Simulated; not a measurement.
# GeSiNH5F2: results and run times by method

GeSiNH5F2 has 10 atoms, and is taken here as neutral and with spin multiplicity 1. A run at the r²SCAN-D4/def2-SVP level (117 basis functions) finished in 2.4 s, on 2 threads of an Intel Xeon Platinum 8259CL (Cascade Lake). Every run below took under ten seconds.

Neighbour distances include: Ge–F 1.86 Å, Si–F 1.60 Å, Si–N 1.75 Å, Ge–H 1.69 Å. No bond of normal length joins SiNH4F and GeHF, which come within 2.39 Å. Single points, run with an electronic-structure code. Each run used 2 threads of an Intel Xeon Platinum 8259CL (Cascade Lake).

| Method | Basis | Energy (hartree) | HOMO–LUMO gap (eV) | Wall time | Notes |
| --- | --- | --- | --- | --- | --- |
| r²SCAN-D4 | def2-SVP (117 functions) | −2623.33630 | 4.01 | 2.4 s | no search from other starts |
| HF | STO-3G (47 functions) | −2590.06494 | – | 0.46 s |  |

No cost ratio is given, since the runs differ in settings.

The r²SCAN-D4/def2-SVP run was launched with `dft run input.yaml --threads 2 --pin off --max-ram 4350MiB --events-out events.jsonl --progress --plain --runs-dir runs`.

Each time is the wall time of a single run on a shared host, where other jobs can slow it. The program was a development build of December 2026, and later builds may differ in speed. Unless noted, its times include a search for a lower state from other starts. The results hold for the settings shown, and need not be converged.
